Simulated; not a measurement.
Timings for Ga3P2Cl3: PBE, MP2 and more

Ga3P2Cl3 has 8 atoms, and is taken here as neutral and with spin multiplicity 1. A run at the MP2/def2-TZVP level (329 basis functions) took 13 s, on 4 threads of an Intel Xeon 6975P-C (Granite Rapids), building on an earlier run. Every run below took under a minute.

Neighbour distances: Ga–Ga 2.61 to 2.92 Å, Ga–Cl 2.12 to 2.45 Å, Ga–P 2.22 to 2.49 Å. Single points, run with an electronic-structure code. Settings: def2-TZVP (329 functions); no search from other starts; started from an earlier run. Hardware for each run: 4 threads of an Intel Xeon 6975P-C (Granite Rapids).

Method     Energy (hartree)  Correlation energy (hartree)  HOMO–LUMO gap (eV)  Dipole (D)  Wall time  Notes
PBE-D4     −7836.46582       –                             1.96                2.99        4.3 s      also forces
r²SCAN-D4  −7838.02361       –                             2.23                –           8.0 s
HSE06-D4   −7836.70099       –                             2.76                –           11 s
PBE0-D4    −7836.73779       –                             3.50                –           11 s
MP2        −7831.50889       −1.50073                      –                   –           13 s       52 frozen orbitals

No ratio to PBE-D4 is drawn for the higher levels, since the runs differ in settings.

The MP2 run was launched with:
    dft run in.yaml --threads 4 --pin off --events-out ev --progress --plain --max-ram 4787MiB

Times are wall-clock times, each measured once on a host shared with other jobs, which makes it rough. The program was a development build of December 2026, and later builds may differ in speed. Results belong to these settings; their convergence is not shown here.
